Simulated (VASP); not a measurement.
# How long does r²SCAN take for In2P2?

The system is a slab of composition In2P2. A run at the r²SCAN-D3(BJ) level (4 atoms, 9×9×1 k mesh) finished in 13 min in VASP, with 1 MPI rank on an Intel Xeon.

Cell: 4 atoms, edges of 4.203, 4.203 and 18.508 Å, angles of 90°, 90° and 120°. Single points with forces and stress, run with VASP 6.6.1. Settings: a 9×9×1 k mesh; no spin polarisation. Each run used 1 MPI rank on an Intel Xeon.

| Method | Basis | Gap (eV) | Largest force (eV/Å) | Wall time | Notes |
| --- | --- | --- | --- | --- | --- |
| PBE-D3(BJ) | PAW (In_d, P), 400 eV | 0.29 | 0.127 | 3.3 min | also fields on a grid |
| r²SCAN-D3(BJ) | PAW (In_d, P), 440 eV | 0.55 | 0.174 | 13 min |  |

No cost ratio is given, since the runs differ in settings. The time of r²SCAN-D3(BJ) includes a first step with PBE, which took 3.1 min.

Each step of the r²SCAN-D3(BJ) run was launched with `mpirun -np 1 vasp_std > vasp.out`.

Times are wall-clock times, each measured once on a shared host, where other jobs can slow it. Gaps lie between the cell's highest filled and lowest empty level on the k mesh. Results belong to these settings; their convergence is not shown here.
